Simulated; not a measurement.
# How long does CCSD(T) take for C3H9Sn?

C3H9Sn (SMILES [CH3][Sn+]([CH3])[CH3]) has 13 atoms, and is taken here with a charge of +1 and with spin multiplicity 1. A run at the CCSD(T)/def2-SVP level (113 basis functions) finished in 24 s, on 2 threads of an Intel Xeon at 2.5 GHz (Skylake/Cascade Lake). Every run below took under a minute.

Neighbour distances: Sn–C 2.14 Å, C–H 1.10 Å. Single points, run with an electronic-structure code. Settings: core potential. Each run used 2 threads of an Intel Xeon at 2.5 GHz (Skylake/Cascade Lake).

| Method | Basis | Energy (hartree) | Correlation energy (hartree) | HOMO–LUMO gap (eV) | Wall time | Notes |
| --- | --- | --- | --- | --- | --- | --- |
| PBE0 | def2-TZVPD (248 functions) | −333.67078 | – | 5.92 | 18 s | also forces |
| MP2 | def2-TZVPP (269 functions) | −332.84176 | −0.84384 | – | 14 s | 7 frozen orbitals |
| CCSD(T) | def2-SVP (113 functions) | −332.46257 | −0.60874 | – | 24 s | 7 frozen orbitals |

No ratio to PBE0/def2-TZVPD is drawn for MP2/def2-TZVPP or CCSD(T)/def2-SVP, since the runs differ in settings.

Another geometry was used too. Neighbour distances: Sn–C 2.22 Å, C–H 1.09 Å. Single point, run with an electronic-structure code. Settings: def2-SVP (113 functions); no search from other starts; core potential. r²SCAN-D4 took 3.3 s on 2 threads of an Intel Xeon at 2.5 GHz (Skylake/Cascade Lake). Result: energy −333.66521 hartree.

The CCSD(T)/def2-SVP run was launched with `dft run input.yaml --threads 2 --pin off --max-ram 4350MiB --events-out events.jsonl --progress --plain --runs-dir runs`.

Each time is the wall time of a single run on a host shared with other jobs, which makes it rough. The times of the program are those of a development build of December 2026. Unless noted, its times include a search for a lower state from other starts. Results belong to these settings; their convergence is not shown here.
